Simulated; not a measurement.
# How long does CCSD(T) take for NaGaSi3H6?

NaGaSi3H6 has 11 atoms, and is taken here as neutral and with spin multiplicity 1. A run at the CCSD(T)/def2-SVP level (131 basis functions) needed 74 s, on 2 threads of an AMD EPYC (Zen 3). Every run below took under five minutes.

Neighbour distances include: Ga–Si 2.59 Å, Si–Si 2.36 to 2.37 Å, Na–Si 2.76 to 3.44 Å, Si–H 1.50 to 1.55 Å. Single points, computed with an electronic-structure code. Each one ran with 2 threads of an AMD EPYC (Zen 3).
- PBE0 (def2-SVPD, 176 functions; also forces): 28 s; energy −2957.92070 hartree, HOMO–LUMO gap 3.24 eV, dipole 6.04 D
- MP2 (def2-TZVPP, 290 functions; 25 frozen orbitals): 57 s; energy −2956.14921 hartree, correlation energy −0.76563 hartree
- CCSD(T) (def2-SVP, 131 functions; 25 frozen orbitals): 74 s; energy −2955.36413 hartree, correlation energy −0.59163 hartree

No ratio to PBE0/def2-SVPD is drawn for MP2/def2-TZVPP or CCSD(T)/def2-SVP, since the runs differ in settings.

The CCSD(T)/def2-SVP run was launched with `dft run input.yaml --threads 2 --pin off --max-ram 4350MiB --events-out events.jsonl --progress --plain --runs-dir runs`.

Each time is the wall time of a single run on a shared host, where other jobs can slow it. The times of the program are those of a development build of December 2026. Unless noted, its times include a search for a lower state from other starts. The results hold for the settings shown, and need not be converged.
